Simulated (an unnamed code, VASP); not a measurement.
# Sr4SeS3: results and run times by method

The system is a crystal of composition Sr4SeS3. A relaxation of cell and atoms at the r²SCAN+rVV10 level (8 atoms, 6×6×6 k mesh) needed 56 s in the unnamed code, on 4 threads of an Arm Neoverse V2.

Starting cell: 8 atoms, space group I4/mmm, edges of 7.381 Å, angles of 131.8°, 131.8° and 70.6°, 27.39 Å³ per atom. Relaxation of cell and atoms, computed with the unnamed code. Further output: fields on a grid. Settings: plane waves to 500 eV with PAW; a 6×6×6 k mesh; no spin polarisation. r²SCAN+rVV10 took 56 s on 4 threads of an Arm Neoverse V2. Result: relaxed volume 28.04 Å³/atom, gap 2.77 eV.

The cell is the same as at the start above. Single point with forces, stress and fields on a grid, computed with VASP 6.6.1. Settings: plane waves to 500 eV with PAW (S, Se, Sr_sv); a 6×6×6 k mesh; no spin polarisation; PBEsol. Result: gap 2.19 eV, pressure 0.2 GPa.

The r²SCAN+rVV10 run was launched with `dft run input.yaml --threads 4 --pin off --max-ram 4608MiB --backend cpu --events-out ev --progress --plain --runs-dir out`.

Each time is the wall time of a single run on a shared host, where other jobs can slow it. The times of the unnamed code are those of a development build of December 2026. Gaps are read on the k mesh, which can miss the band edges. The results hold for the settings shown, and need not be converged.
